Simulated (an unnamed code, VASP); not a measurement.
# GaO at 2 levels of theory: results, times and hardware

The system is a crystal of composition GaO. A relaxation of cell and atoms at the r²SCAN level (4 atoms, 6×6×4 k mesh) needed 56 s in the unnamed code, on 1 thread of a virtual AMD Turin (Zen 5).

Starting cell: 4 atoms, space group P6_3mc, edges of 3.235, 3.235 and 5.212 Å, angles of 90°, 90° and 120°, 11.81 Å³ per atom. Relaxation of cell and atoms, computed with the unnamed code. Settings: plane waves to 500 eV with PAW; a 6×6×4 k mesh; no spin polarisation. r²SCAN took 56 s on 1 thread of a virtual AMD Turin (Zen 5). Result: relaxed volume 13.30 Å³/atom, no gap.

Another cell: 4 atoms, space group P6_3mc, edges of 3.282, 3.282 and 6.057 Å, angles of 90°, 90° and 120°, 14.13 Å³ per atom. Single point with forces and stress, computed with VASP 6.6.1. Settings: plane waves to 520 eV with PAW (Ga_d, O); a 6×6×4 k mesh; no spin polarisation; PBE with 1 MPI rank on an AMD EPYC 9R14 (Zen 4). Result: no gap, pressure 0.3 GPa, largest force 0.027 eV/Å.

The r²SCAN run was launched with `dft run input.yaml --threads 1 --pin off --max-ram 2560MiB --backend cpu --events-out ev --progress --plain --runs-dir out`.

Each time is the wall time of a single run on a host shared with other jobs, which makes it rough. The unnamed code was a development build of December 2026, and later builds may differ in speed. The results hold for the settings shown, and need not be converged.
